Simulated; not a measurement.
# How long does CCSD(T) take for C4H10AlF?

C4H10AlF (SMILES CC(C)[CH2][AlH][F]) has 16 atoms, and is taken here as neutral and with spin multiplicity 1. A run at the CCSD(T)/def2-SVP level (138 basis functions) finished in 38 s, on 2 threads of an Arm Neoverse V2. Every run below took under a minute.

Neighbour distances include: Al–F 1.67 Å, Al–C 1.95 Å, C–C 1.53 to 1.54 Å, Al–H 1.59 Å. Single points, computed with an electronic-structure code. Hardware for each run: 2 threads of an Arm Neoverse V2.
- MP2 (def2-TZVPP, 337 functions; 10 frozen orbitals): 14 s; energy −499.87892 hartree, correlation energy −1.04011 hartree
- CCSD(T) (def2-SVP, 138 functions; 10 frozen orbitals): 38 s; energy −499.37891 hartree, correlation energy −0.92233 hartree

No cost ratio is given, since the runs differ in settings.

Another geometry was used too. Neighbour distances include: Al–F 1.65 Å, Al–C 2.00 Å, C–C 1.52 to 1.54 Å, Al–H 1.53 Å. Single point, computed with an electronic-structure code. Settings: def2-SVP (138 functions); no search from other starts. r²SCAN-D4 took 2.9 s on 2 threads of an Arm Neoverse V2. Result: energy −500.34733 hartree, HOMO–LUMO gap 5.56 eV.

The CCSD(T)/def2-SVP run was launched with `dft run input.yaml --threads 2 --pin off --max-ram 6090MiB --events-out events.jsonl --progress --plain --runs-dir runs`.

Each time is the wall time of a single run on a host shared with other jobs, which makes it rough. The program was a development build of December 2026, and later builds may differ in speed. Unless noted, its times include a search for a lower state from other starts. The results hold for the settings shown, and need not be converged.
